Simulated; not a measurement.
Timings for Si126P2: PBE, HSE06 and more

The system is a supercell of composition Si126P2. A run at the HSE06 level (128 atoms, 1×1×1 shifted k mesh) took 32 s, on one NVIDIA H100 GPU and 4 threads of an AMD EPYC 7R13 (Zen 3), building on an earlier run. Every run below took under a minute.

Cell: 128 atoms, edges of 15.471 Å, angles of 60°, 20.46 Å³ per atom. Single points with forces, computed with an electronic-structure code. Settings: no spin polarisation. Each one ran with one NVIDIA H100 GPU and 4 threads of an AMD EPYC 7R13 (Zen 3).

Method  Basis                         k mesh         Gap (eV)  Largest force (eV/Å)  Wall time  Notes
PBE     PAW (an earlier set), 420 eV  2×2×2 shifted  0.33      0.140                 17 s       started from an earlier run; also populations and analysis of states
r²SCAN  PAW (an earlier set), 500 eV  2×2×2 shifted  0.42      0.094                 9.8 s
HSE06   PAW (an earlier set), 420 eV  1×1×1 shifted  0.76      0.285                 32 s       started from an earlier run; also populations and analysis of states

No ratio to PBE is drawn for r²SCAN or HSE06, since the runs differ in settings.

Each time is the wall time of a single run on a host shared with other jobs, which makes it rough. Other jobs may have used the GPU too. The program was a development build of December 2026, and later builds may differ in speed. Gaps lie between the cell's highest filled and lowest empty level on the k mesh. The results hold for the settings shown, and need not be converged.
